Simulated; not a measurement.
# What HF and r²SCAN cost for SiN2Se

SiN2Se (SMILES N#[Si]N=[Se]) has 4 atoms, and is taken here as neutral and with spin multiplicity 1. A run at the r²SCAN-D4/def2-SVP level (78 basis functions) needed 2.3 s, on 1 thread of an Intel Xeon Platinum 8488C (Sapphire Rapids).

Neighbour distances: N–Se 1.70 Å, Si–N 1.57 to 1.65 Å. Single points, run with an electronic-structure code. Each one ran with 1 thread of an Intel Xeon Platinum 8488C (Sapphire Rapids).

| Method | Basis | Energy (hartree) | Wall time | Notes |
| --- | --- | --- | --- | --- |
| r²SCAN-D4 | def2-SVP (78 functions) | −2799.80694 | 2.3 s | no search from other starts |
| HF | STO-3G (37 functions) | −2766.36152 | 0.78 s |  |

No ratio is drawn from the two times, since the runs differ in settings.

The r²SCAN-D4/def2-SVP run was launched with `dft run input.yaml --threads 1 --pin off --max-ram 2610MiB --events-out events.jsonl --progress --plain --runs-dir runs`.

Each time is the wall time of a single run on a host shared with other jobs, which makes it rough. The program was a development build of December 2026, and later builds may differ in speed. Unless noted, its times include a search for a lower state from other starts. The results hold for the settings shown, and need not be converged.
